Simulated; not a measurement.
# How long does r²SCAN take for C2GeN?

C2GeN (SMILES [C-]#[N+][C]#[Ge]) has 4 atoms, and is taken here as neutral and with spin multiplicity 2. A run at the r²SCAN-D4/def2-SVP level (74 basis functions) needed 8.4 s, on 1 thread of an AMD EPYC (Zen 3).

Neighbour distances: Ge–C 1.79 Å, C–N 1.19 to 1.27 Å. Single points, run with an electronic-structure code. Settings: unrestricted. Each run used 1 thread of an AMD EPYC (Zen 3).
- r²SCAN-D4 (def2-SVP, 74 functions; no search from other starts): 8.4 s; energy −2207.36988 hartree
- HF (STO-3G, 33 functions): 46 s; energy −2180.13005 hartree

No cost ratio is given, since the runs differ in settings. ⟨S²⟩ of the unrestricted determinant reaches 1.58, against 0.75 for a pure spin state.

The r²SCAN-D4/def2-SVP run was launched with `dft run input.yaml --threads 1 --pin off --max-ram 2610MiB --events-out events.jsonl --progress --plain --runs-dir runs`.

Times are wall-clock times, each measured once on a shared host, where other jobs can slow it. The program was a development build of December 2026, and later builds may differ in speed. Unless noted, its times include a search for a lower state from other starts. The results hold for the settings shown, and need not be converged.
